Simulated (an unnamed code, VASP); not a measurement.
# What r²SCAN cost for CdO2

The system is a crystal of composition CdO2. A relaxation of cell and atoms at the r²SCAN+rVV10 level (3 atoms, 8×8×8 k mesh) needed 5.0 min in VASP, with 1 MPI rank on an Intel Xeon.

Starting cell: 3 atoms, space group Fm-3m, edges of 3.715 Å, angles of 60°, 12.09 Å³ per atom. Relaxation of cell and atoms, run with VASP 6.6.1. Settings: plane waves to 660 eV with PAW (Cd, O); an 8×8×8 k mesh; no spin polarisation. r²SCAN+rVV10 took 5.0 min with 1 MPI rank on an Intel Xeon. Result: relaxed volume 12.31 Å³/atom, no gap.

The time of r²SCAN+rVV10 includes a first relaxation with PBE, which took 36 s.

Starting cell: 12 atoms, space group P1, edges of 7.382, 3.656 and 7.328 Å, angles of 59.9°, 60.7° and 60.3°, 11.73 Å³ per atom. Relaxation of cell and atoms, computed with the unnamed code. Settings: plane waves to 420 eV with PAW; a 6×6×6 k mesh; no spin polarisation; PBEsol. Result: relaxed volume 12.66 Å³/atom, no gap.

Each step of the r²SCAN+rVV10 run was launched with `mpirun -np 1 vasp_std > vasp.out`.

Each time is the wall time of a single run on a host shared with other jobs, which makes it rough. The unnamed code was a development build of December 2026. Results belong to these settings; their convergence is not shown here.
